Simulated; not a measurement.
# What PBE and B3LYP cost for Cu2S

The system is a crystal of composition Cu2S. A run at the B3LYP level (3 atoms, 5×5×5 k mesh) finished in 2.4 min, on 2 threads of an Arm Neoverse V1. Every run below took under five minutes.

Cell: 3 atoms, space group Fm-3m, edges of 3.927 Å, angles of 60°, 14.27 Å³ per atom. Single points with forces and stress, computed with an electronic-structure code. Settings: no spin polarisation.

| Method | Basis | k mesh | Gap (eV) | Pressure (GPa) | Wall time | Hardware | Notes |
| --- | --- | --- | --- | --- | --- | --- | --- |
| PBE | all-electron LAPW | 6×6×6 | none | 1.4 | 3.1 s | 2 threads, Arm Neoverse V1 |  |
| r²SCAN+rVV10 | PAW, 500 eV | 8×8×8 | none | −2.8 | 2.3 s | 4 threads, Arm Neoverse V1 |  |
| B3LYP | PAW (another set), 1050 eV | 5×5×5 | 0.71 | 7.8 | 2.4 min | 2 threads, Arm Neoverse V1 | also fields on a grid |
| HSE06 | PAW, 420 eV | 6×6×6 | 0.32 | 1.7 | 16 s | 4 threads, Arm Neoverse V1 | also DOS and populations |

No ratio to PBE is drawn for r²SCAN+rVV10, B3LYP or HSE06, since the runs differ in hardware or settings.

Starting cell: 3 atoms, space group Fm-3m, edges of 3.944 Å, angles of 60°, 14.46 Å³ per atom. Relaxations of cell and atoms, computed with an electronic-structure code. Settings: an 8×8×8 k mesh; no spin polarisation. Hardware for each run: 2 threads of an Arm Neoverse V1.

| Method | Basis | Relaxed volume (Å³/atom) | Gap (eV) | Wall time |
| --- | --- | --- | --- | --- |
| LDA | PAW, 420 eV | 13.19 | none | 5.2 s |
| r²SCAN | PAW, 500 eV | 14.09 | none | 11 s |

No cost ratio is given, since the runs differ in settings.

Starting cell: 3 atoms, space group Fm-3m, edges of 3.910 Å, angles of 60°, 14.09 Å³ per atom. Relaxation of cell and atoms, run with an electronic-structure code. Further output: fields on a grid. Settings: plane waves to 420 eV with PAW; a 6×6×6 k mesh; no spin polarisation. HSE06 took 1.9 min on 2 threads of an Arm Neoverse V1. Result: relaxed volume 14.53 Å³/atom, gap 0.29 eV.

The B3LYP run was launched with `dft run input.yaml --threads 2 --pin off --max-ram 5120MiB --backend cpu --events-out ev --progress --plain --runs-dir out`.

Each time is the wall time of a single run on a host shared with other jobs, which makes it rough. The times of the program are those of a development build of December 2026. Gaps are read on the k mesh, which can miss the band edges. The results hold for the settings shown, and need not be converged.
